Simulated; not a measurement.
# What BLYP and ωB97 cost for Si2NH5O

Si2NH5O has 9 atoms, and is taken here with a charge of +1 and with spin multiplicity 2. A run at the ωB97/STO-3G level (33 basis functions) took 7.5 s, on 2 threads of an Arm Neoverse V1. Every run below took under a minute.

Neighbour distances include: Si–O 1.67 Å, Si–N 1.72 to 1.75 Å, Si–H 1.48 to 1.49 Å, O–H 0.96 Å. Single points, run with an electronic-structure code. Settings: unrestricted. Each one ran with 2 threads of an Arm Neoverse V1.
- BLYP (def2-TZVPP, 216 functions): 15 s; energy −711.76444 hartree
- revPBE-D3(BJ) (STO-3G, 33 functions): 1.5 s; energy −703.15214 hartree

No ratio is drawn from the two times, since the runs differ in settings.

Another geometry was used too. Neighbour distances include: Si–O 1.53 Å, Si–N 1.58 to 1.61 Å, Si–H 1.36 to 1.37 Å, O–H 0.88 Å. The geometry need not be a minimum. Single point with forces, run with an electronic-structure code. Settings: STO-3G (33 functions); unrestricted; scalar-relativistic. ωB97 took 7.5 s on 2 threads of an Arm Neoverse V1. Result: energy −704.13922 hartree.

The ωB97/STO-3G run was launched with `dft run in.yaml --threads 2 --pin off --events-out ev --progress --plain --max-ram 4352MiB`.

Each time is the wall time of a single run on a host shared with other jobs, which makes it rough. The program was a development build of December 2026, and later builds may differ in speed. Unless noted, its times include a search for a lower state from other starts. The results hold for the settings shown, and need not be converged.
